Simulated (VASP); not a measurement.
# What PBE and r²SCAN cost for CeFe5

The system is a crystal of composition CeFe5. A run at the r²SCAN level (6 atoms, 4×4×5 shifted k mesh) needed 45 min in VASP, with 1 MPI rank on an AMD EPYC (Zen 5).

Cell: 6 atoms, space group P6/mmm, edges of 4.860, 4.860 and 4.000 Å, angles of 90°, 90° and 120°, 13.64 Å³ per atom. Single point with forces, stress, populations and field gradients, computed with VASP 6.6.1. Settings: plane waves to 520 eV with PAW (Ce, Fe); an 8×8×9 k mesh; spin-polarised. PBE took 18 min with 1 MPI rank on an Intel Xeon Platinum 8375C (Ice Lake). Result: no gap, pressure 7.3 GPa, net moment 8.78 μB.

Another cell: 6 atoms, space group P6/mmm, edges of 4.907, 4.907 and 4.038 Å, angles of 90°, 90° and 120°, 14.03 Å³ per atom. Single point with forces, stress and populations, computed with VASP 6.6.1. Settings: plane waves to 800 eV with PAW (Ce, Fe); a 4×4×5 shifted k mesh; spin-polarised. r²SCAN took 45 min with 1 MPI rank on an AMD EPYC (Zen 5). Result: no gap, pressure 9.3 GPa, net moment 10.90 μB.

The time of r²SCAN includes a first step with PBE, which took 12 min.

Each step of the r²SCAN run was launched with `mpirun -np 1 vasp_std > vasp.out`.

Each time is the wall time of a single run on a shared host, where other jobs can slow it. Some runs may not have reached the lowest state. Results belong to these settings; their convergence is not shown here.
